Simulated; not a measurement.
# How long does r²SCAN take for C2H6Al2?

C2H6Al2 has 10 atoms, and is taken here as neutral and with spin multiplicity 1. A run at the r²SCAN-D4/def2-SVP level (94 basis functions) took 4.8 s, on 1 thread of an AMD EPYC (Zen 3). Every run below took under ten seconds.

Neighbour distances: Al–C 1.95 to 1.96 Å, C–C 1.23 Å, Al–H 1.55 to 1.56 Å. No bond of normal length joins C2H4Al2, H and H, which come within 0.82 Å. Single points, run with an electronic-structure code. Each one ran with 1 thread of an AMD EPYC (Zen 3).
- r²SCAN-D4 (def2-SVP, 94 functions; no search from other starts): 4.8 s; energy −564.23770 hartree
- HF (STO-3G, 34 functions): 0.52 s; energy −556.19687 hartree

No ratio is drawn from the two times, since the runs differ in settings.

The r²SCAN-D4/def2-SVP run was launched with `dft run input.yaml --threads 1 --pin off --max-ram 2610MiB --events-out events.jsonl --progress --plain --runs-dir runs`.

Times are wall-clock times, each measured once on a shared host, where other jobs can slow it. The times of the program are those of a development build of December 2026. Unless noted, its times include a search for a lower state from other starts. Results belong to these settings; their convergence is not shown here.
